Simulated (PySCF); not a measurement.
# LiSiCl4 at 3 levels of theory: results, times and hardware

LiSiCl4 has 6 atoms, and is taken here with a charge of +1 and with spin multiplicity 1. A run at the PBE0-D3(BJ)/def2-TZVP level (199 basis functions) needed 6.3 s in PySCF, on 1 thread of an Arm Neoverse V2. Every run below took under a minute.

Neighbour distances: Si–Cl 2.00 to 2.09 Å, Li–Cl 2.40 to 2.41 Å. Single points, run with PySCF 2.14.0 (with in-house routines). Settings: def2-TZVP (199 functions); density fitting. Each run used 1 thread of an Arm Neoverse V2.

| Method | Energy (hartree) | HOMO–LUMO gap (eV) | Wall time |
| --- | --- | --- | --- |
| r²SCAN-D3(BJ) | −2137.74909 | 6.70 | 17 s |
| PBE0-D3(BJ) | −2137.15815 | 8.27 | 6.3 s |
| ωB97X-D3(BJ) | −2137.95224 | 12.29 | 8.1 s |

No ratio to r²SCAN-D3(BJ) is drawn for PBE0-D3(BJ) or ωB97X-D3(BJ), since the runs differ in settings.

Each time is the wall time of a single run on a shared host, where other jobs can slow it. Results belong to these settings; their convergence is not shown here.
